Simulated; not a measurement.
# MnN4H12F2 at 7 levels of theory: results, times and hardware

MnN4H12F2 has 19 atoms, and is taken here as neutral and with spin multiplicity 6, which need not be its ground state. A run at the MP2/def2-TZVP level (303 basis functions) took 19 s, on 4 threads of an Intel Xeon Platinum 8375C (Ice Lake), building on an earlier run. Every run below took under a minute.

Neighbour distances: Mn–F 2.03 Å, Mn–N 2.36 Å, N–H 1.03 to 1.05 Å. Single points, run with an electronic-structure code. Settings: unrestricted; no search from other starts; started from an earlier run. Each run used 4 threads of an Intel Xeon Platinum 8375C (Ice Lake).

| Method | Basis | Energy (hartree) | Correlation energy (hartree) | Wall time | Notes |
| --- | --- | --- | --- | --- | --- |
| PBE-D4 | def2-TZVP (303 functions) | −1576.59225 | – | 9.5 s |  |
| r²SCAN-D4 | def2-TZVP (303 functions) | −1577.07527 | – | 13 s |  |
| HF | STO-3G (60 functions) | −1555.67286 | – | 1.1 s |  |
| BHLYP-D4 | def2-TZVP (303 functions) | −1577.07895 | – | 18 s |  |
| PBE0-D4 | def2-TZVP (303 functions) | −1576.63781 | – | 21 s |  |
| B2PLYP | def2-TZVP (303 functions) | −1576.79907 | – | 22 s | 11 frozen orbitals |
| MP2 | def2-TZVP (303 functions) | −1575.66429 | −1.80312 | 19 s | 11 frozen orbitals |

No ratio to PBE-D4/def2-TZVP is drawn for the higher levels, because of a start from an earlier run.

The MP2/def2-TZVP run was launched with `dft run in.yaml --threads 4 --pin off --events-out ev --progress --plain --max-ram 9574MiB`.

Each time is the wall time of a single run on a host shared with other jobs, which makes it rough. The program was a development build of December 2026, and later builds may differ in speed. Results belong to these settings; their convergence is not shown here.
